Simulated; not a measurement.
# How long does r²SCAN take for C2H8OSiZn?

C2H8OSiZn has 13 atoms, and is taken here as neutral and with spin multiplicity 1. A run at the r²SCAN-D4/def2-SVP level (131 basis functions) finished in 3.6 s, on 2 threads of an Arm Neoverse V1. Every run below took under ten seconds.

Neighbour distances include: Zn–O 1.75 Å, Si–O 1.59 Å, C–C 1.33 Å, Zn–H 1.46 Å. No bond of normal length joins C2H4 and ZnSiH4O, which come within 2.57 Å. Single points, computed with an electronic-structure code. Each one ran with 2 threads of an Arm Neoverse V1.
- r²SCAN-D4 (def2-SVP, 131 functions; no search from other starts): 3.6 s; energy −2224.54165 hartree
- HF (STO-3G, 50 functions): 3.6 s; energy −2196.03091 hartree

No cost ratio is given, since the runs differ in settings.

The r²SCAN-D4/def2-SVP run was launched with `dft run input.yaml --threads 2 --pin off --max-ram 4350MiB --events-out events.jsonl --progress --plain --runs-dir runs`.

Each time is the wall time of a single run on a shared host, where other jobs can slow it. The times of the program are those of a development build of December 2026. Unless noted, its times include a search for a lower state from other starts. Results belong to these settings; their convergence is not shown here.
